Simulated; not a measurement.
The cost of calculations on CHFSiSn

CHFSiSn has 5 atoms, and is taken here as neutral and with spin multiplicity 1. A run at the CCSD(T)/def2-TZVP level (155 basis functions) needed 88 s, on 1 thread of an Arm Neoverse V1. Every run below took under five minutes.

Neighbour distances include: Sn–Si 3.05 Å, Sn–F 2.34 Å, Sn–C 2.06 Å, Si–F 1.80 Å. Single points, run with an electronic-structure code. Settings: core potential. Each one ran with 1 thread of an Arm Neoverse V1.

Method   Basis                       Energy (hartree)  Correlation energy (hartree)  HOMO–LUMO gap (eV)  Dipole (D)  Wall time  Notes
PBE0     def2-TZVPD (185 functions)  −642.14894        –                             3.45                3.01        11 s       also forces
CCSD(T)  def2-TZVP (155 functions)   −641.07917        −0.84963                      –                   –           88 s       11 frozen orbitals

No ratio is drawn from the two times, since the runs differ in settings.

The CCSD(T)/def2-TZVP run was launched with:
    dft run input.yaml --threads 1 --pin off --max-ram 2610MiB --events-out events.jsonl --progress --plain --runs-dir runs

Each time is the wall time of a single run on a shared host, where other jobs can slow it. The times of the program are those of a development build of December 2026. Unless noted, its times include a search for a lower state from other starts. Results belong to these settings; their convergence is not shown here.
